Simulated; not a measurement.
# Al2SiH4ClF: results and run times by method

Al2SiH4ClF has 9 atoms, and is taken here as neutral and with spin multiplicity 1. A run at the r²SCAN-D4/def2-SVP level (106 basis functions) needed 3.9 s, on 1 thread of an Intel Xeon 6975P-C (Granite Rapids). Every run below took under ten seconds.

Neighbour distances include: Al–Cl 2.01 Å, Al–Si 2.47 to 2.55 Å, Al–Al 2.64 Å, Al–F 1.65 Å. Single points, computed with an electronic-structure code. Each one ran with 1 thread of an Intel Xeon 6975P-C (Granite Rapids).
- r²SCAN-D4 (def2-SVP, 106 functions; no search from other starts): 3.9 s; energy −1336.23404 hartree, HOMO–LUMO gap 2.39 eV
- HF (STO-3G, 45 functions): 0.42 s; energy −1318.54708 hartree

No cost ratio is given, since the runs differ in settings.

The r²SCAN-D4/def2-SVP run was launched with `dft run input.yaml --threads 1 --pin off --max-ram 2610MiB --events-out events.jsonl --progress --plain --runs-dir runs`.

Times are wall-clock times, each measured once on a shared host, where other jobs can slow it. The times of the program are those of a development build of December 2026. Unless noted, its times include a search for a lower state from other starts. Results belong to these settings; their convergence is not shown here.
